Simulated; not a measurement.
# What PBE and PBE0 cost for C5H12F3NO3S

C5H12F3NO3S has 25 atoms, and is taken here with a charge of −1 and with spin multiplicity 2. A run at the PBE0-D4/def2-SVP level (246 basis functions) took 25 s, on 4 threads of an Arm Neoverse V2. Every run below took under a minute.

Neighbour distances include: S–O 1.48 to 1.52 Å, C–S 1.89 Å, C–F 1.34 to 1.36 Å, C–N 1.50 to 1.51 Å. No bond of normal length joins C4H12N and CF3O3S, which come within 2.11 Å. Single points, computed with an electronic-structure code. Settings: def2-SVP (246 functions); unrestricted; no search from other starts. Each one ran with 4 threads of an Arm Neoverse V2.
- PBE-D4 (started from an earlier run): 12 s; energy −1174.07037 hartree
- BHLYP-D4 (started from an earlier run): 19 s; energy −1174.64269 hartree
- PBE0-D4: 25 s; energy −1174.10596 hartree

No ratio to PBE-D4 is drawn for BHLYP-D4 or PBE0-D4, because of different settings or a start from an earlier run. The highest filled level lies above zero in at least one run, where the extra charge is then held only by the finite basis.

The PBE0-D4 run was launched with `dft run in.yaml --threads 4 --pin off --events-out ev --progress --plain --max-ram 6963MiB`.

Each time is the wall time of a single run on a shared host, where other jobs can slow it. The times of the program are those of a development build of December 2026. The results hold for the settings shown, and need not be converged.
